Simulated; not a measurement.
# C4H9GeNS: results and run times by method

C4H9GeNS (SMILES C[CH2][GeH]([SH])[CH2]C#N) has 16 atoms, and is taken here as neutral and with spin multiplicity 1. A run at the CCSD(T)/def2-SVP level (165 basis functions) needed 70 s, on 4 threads of an Arm Neoverse V1. Every run below took under five minutes.

Neighbour distances include: Ge–S 2.23 Å, Ge–C 1.95 to 1.99 Å, C–N 1.16 Å, C–C 1.44 to 1.52 Å. Single points, run with an electronic-structure code. Each one ran with 4 threads of an Arm Neoverse V1.
- PBE0 (def2-SVPD, 237 functions; also forces): 9.6 s; energy −2686.63203 hartree, HOMO–LUMO gap 7.24 eV, dipole 2.65 D
- MP2 (def2-TZVPP, 371 functions; 19 frozen orbitals): 15 s; energy −2685.48292 hartree, correlation energy −1.29919 hartree
- CCSD(T) (def2-SVP, 165 functions; 19 frozen orbitals): 70 s; energy −2684.71111 hartree, correlation energy −1.16882 hartree

No ratio to PBE0/def2-SVPD is drawn for MP2/def2-TZVPP or CCSD(T)/def2-SVP, since the runs differ in settings.

Another geometry was used too. Neighbour distances include: Ge–S 2.22 Å, Ge–C 2.00 to 2.03 Å, C–N 1.14 Å, C–C 1.43 to 1.52 Å. Single point, computed with an electronic-structure code. Settings: def2-SVP (165 functions); no search from other starts. r²SCAN-D4 took 2.7 s on 4 threads of an Arm Neoverse V1. Result: energy −2687.10657 hartree.

The CCSD(T)/def2-SVP run was launched with `dft run input.yaml --threads 4 --pin off --max-ram 7830MiB --events-out events.jsonl --progress --plain --runs-dir runs`.

Each time is the wall time of a single run on a shared host, where other jobs can slow it. The program was a development build of December 2026, and later builds may differ in speed. Unless noted, its times include a search for a lower state from other starts. Results belong to these settings; their convergence is not shown here.
